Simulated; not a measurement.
# How long does B3LYP take for ZrPH5O2F2?

ZrPH5O2F2 has 11 atoms, and is taken here as neutral and with spin multiplicity 1. A geometry optimisation at the B3LYP-D4/def2-SVP level (130 basis functions) finished in 34 s, on 4 threads of an Arm Neoverse V1. Every run below took under a minute.

Neighbour distances at the start: Zr–F 1.93 to 1.96 Å, Zr–O 1.92 Å, P–H 1.42 to 1.43 Å, O–H 0.96 Å. No bond of normal length joins ZrH2O2F2 and PH3, which come within 2.13 Å. Geometry optimisation, computed with an electronic-structure code. Settings: def2-SVP (130 functions); core potential. B3LYP-D4 took 34 s on 4 threads of an Arm Neoverse V1. Result: energy −741.50988 hartree, dipole 3.70 D.

Neighbour distances at the start: Zr–F 1.92 to 1.96 Å, Zr–O 1.91 Å, P–H 1.41 to 1.42 Å, O–H 0.94 Å. No bond of normal length joins ZrH2O2F2 and PH3, which come within 2.13 Å. Geometry optimisation, run with an electronic-structure code. Settings: def2-SVP (130 functions); core potential. HF took 38 s on 2 threads of an Arm Neoverse V1. Result: energy −738.68950 hartree, dipole 4.09 D.

The B3LYP-D4 run was launched with `dft run input.yaml --threads 4 --pin off --max-ram 5120MiB --backend cpu --events-out ev --progress --plain --runs-dir out`.

Times are wall-clock times, each measured once on a host shared with other jobs, which makes it rough. The times of the program are those of a development build of December 2026. Unless noted, its times include a search for a lower state from other starts. Results belong to these settings; their convergence is not shown here.
